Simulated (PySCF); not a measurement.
# Timings for C6H8F4: CAM-B3LYP and PBE0

C6H8F4 (SMILES CC(C)(F)CC(F)=C(F)F) has 18 atoms, and is taken here as neutral and with spin multiplicity 1. An NMR calculation at the PBE0/pcSseg-1 level (210 basis functions) took 36 s in PySCF, on 1 thread of an Arm Neoverse V1. Every run below took under a minute.

Neighbour distances: C–F 1.31 to 1.39 Å, C–C 1.33 to 1.54 Å, C–H 1.10 Å. NMR calculations, computed with PySCF 2.14.0 (with in-house routines). Settings: pcSseg-1 (210 functions); density fitting. Each run used 1 thread of an Arm Neoverse V1.

| Method | Mean C shielding (ppm) | Mean H shielding (ppm) | HOMO–LUMO gap (eV) | Wall time | Notes |
| --- | --- | --- | --- | --- | --- |
| CAM-B3LYP | 100.1 | 29.73 | 10.10 | 48 s |  |
| PBE0 | 103.9 | 29.68 | 7.65 | 36 s | also field gradients |

No ratio is drawn from the two times, since the runs differ in settings.

Each time is the wall time of a single run on a host shared with other jobs, which makes it rough. The results hold for the settings shown, and need not be converged.
